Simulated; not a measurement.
# CH10NPSi2 at 2 levels of theory: results, times and hardware

CH10NPSi2 (SMILES CN[SiH]([SiH3])P) has 15 atoms, and is taken here as neutral and with spin multiplicity 1. A run at the r²SCAN-D4/def2-SVP level (132 basis functions) took 2.7 s, on 2 threads of an Intel Xeon at 2.7 GHz.

Neighbour distances include: Si–P 2.25 Å, Si–Si 2.34 Å, Si–N 1.72 Å, C–N 1.44 Å. Single points, computed with an electronic-structure code. Each one ran with 2 threads of an Intel Xeon at 2.7 GHz.

| Method | Basis | Energy (hartree) | Wall time | Notes |
| --- | --- | --- | --- | --- |
| r²SCAN-D4 | def2-SVP (132 functions) | −1018.71811 | 2.7 s | no search from other starts |
| HF | STO-3G (47 functions) | −1005.11738 | 0.51 s |  |

No ratio is drawn from the two times, since the runs differ in settings.

The r²SCAN-D4/def2-SVP run was launched with `dft run input.yaml --threads 2 --pin off --max-ram 5220MiB --events-out events.jsonl --progress --plain --runs-dir runs`.

Times are wall-clock times, each measured once on a shared host, where other jobs can slow it. The times of the program are those of a development build of December 2026. Unless noted, its times include a search for a lower state from other starts. Results belong to these settings; their convergence is not shown here.
